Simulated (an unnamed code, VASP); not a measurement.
# Timings for Cu4SO: PBE and r²SCAN

The system is a crystal of composition Cu4SO. A relaxation of cell and atoms at the r²SCAN+U level (12 atoms, 6×6×6 k mesh) finished in 3.4 min in the unnamed code, on 2 threads of an Arm Neoverse V2.

Starting cell: 12 atoms, space group P-43m, edges of 6.512 Å, angles of 60°, 16.27 Å³ per atom. Relaxation of cell and atoms, run with the unnamed code. Settings: plane waves to 500 eV with PAW; a 6×6×6 k mesh; no spin polarisation. r²SCAN+U (U = 4 eV on Cu) took 3.4 min on 2 threads of an Arm Neoverse V2. Result: relaxed volume 16.15 Å³/atom, gap 1.83 eV.

Another cell: 12 atoms, space group P-43m, edges of 6.576 Å, angles of 60°, 16.75 Å³ per atom. Single point with forces and stress, run with VASP 6.6.1. Settings: plane waves to 600 eV with PAW (Cu, O, S); a 6×6×6 k mesh; no spin polarisation; PBE+U (U = 4 eV on Cu). Result: gap 1.30 eV, pressure −1.7 GPa, largest force 0.087 eV/Å.

The r²SCAN+U run was launched with `dft run input.yaml --threads 2 --pin off --max-ram 5120MiB --backend cpu --events-out ev --progress --plain --runs-dir out`.

Times are wall-clock times, each measured once on a shared host, where other jobs can slow it. The unnamed code was a development build of December 2026, and later builds may differ in speed. Gaps are read on the k mesh, which can miss the band edges. Results belong to these settings; their convergence is not shown here.
